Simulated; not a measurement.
# C3H3AlF at 2 levels of theory: results, times and hardware

C3H3AlF has 8 atoms, and is taken here as neutral and with spin multiplicity 2. A run at the r²SCAN-D4/def2-SVP level (89 basis functions) needed 3.3 s, on 2 threads of an Intel Xeon Platinum 8259CL (Cascade Lake). Every run below took under ten seconds.

Neighbour distances: Al–F 1.67 Å, Al–C 2.15 to 2.27 Å, C–C 1.27 to 1.41 Å, C–H 1.07 to 1.09 Å. Single points, run with an electronic-structure code. Settings: unrestricted. Hardware for each run: 2 threads of an Intel Xeon Platinum 8259CL (Cascade Lake).
- r²SCAN-D4 (def2-SVP, 89 functions; no search from other starts): 3.3 s; energy −457.97786 hartree
- HF (STO-3G, 32 functions): 0.53 s; energy −450.87251 hartree

No cost ratio is given, since the runs differ in settings. ⟨S²⟩ of the unrestricted determinant reaches 1.06, against 0.75 for a pure spin state.

The r²SCAN-D4/def2-SVP run was launched with `dft run input.yaml --threads 2 --pin off --max-ram 4350MiB --events-out events.jsonl --progress --plain --runs-dir runs`.

Each time is the wall time of a single run on a host shared with other jobs, which makes it rough. The times of the program are those of a development build of December 2026. Unless noted, its times include a search for a lower state from other starts. The results hold for the settings shown, and need not be converged.
